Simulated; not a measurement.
# BGePH4F at 4 levels of theory: results, times and hardware

BGePH4F (SMILES B[PH][GeH][F]) has 8 atoms, and is taken here as neutral and with spin multiplicity 2. A run at the CCSD(T)/def2-SVP level (98 basis functions) finished in 23 s, on 2 threads of an Intel Xeon Platinum 8259CL (Cascade Lake). Every run below took under a minute.

Neighbour distances include: Ge–P 2.31 Å, Ge–F 1.75 Å, B–P 1.86 Å, Ge–H 1.56 Å. Single points, run with an electronic-structure code. Settings: unrestricted. Each one ran with 2 threads of an Intel Xeon Platinum 8259CL (Cascade Lake).

| Method | Basis | Energy (hartree) | Correlation energy (hartree) | Dipole (D) | Wall time | Notes |
| --- | --- | --- | --- | --- | --- | --- |
| PBE0 | def2-TZVPD (210 functions) | −2544.98248 | – | 2.42 | 13 s | also forces |
| MP2 | def2-TZVPP (208 functions) | −2543.35806 | −0.73572 | – | 9.6 s | 16 frozen orbitals |
| CCSD(T) | def2-SVP (98 functions) | −2542.73167 | −0.65181 | – | 23 s | 16 frozen orbitals |

No ratio to PBE0/def2-TZVPD is drawn for MP2/def2-TZVPP or CCSD(T)/def2-SVP, since the runs differ in settings.

Another geometry was used too. Neighbour distances include: Ge–P 2.38 Å, Ge–F 1.81 Å, B–P 1.85 Å, Ge–H 1.62 Å. Single point, run with an electronic-structure code. Settings: def2-SVP (98 functions); unrestricted; no search from other starts. r²SCAN-D4 took 4.2 s on 2 threads of an Intel Xeon Platinum 8259CL (Cascade Lake). Result: energy −2544.87113 hartree.

The CCSD(T)/def2-SVP run was launched with `dft run input.yaml --threads 2 --pin off --max-ram 4350MiB --events-out events.jsonl --progress --plain --runs-dir runs`.

Each time is the wall time of a single run on a host shared with other jobs, which makes it rough. The program was a development build of December 2026, and later builds may differ in speed. Unless noted, its times include a search for a lower state from other starts. The results hold for the settings shown, and need not be converged.
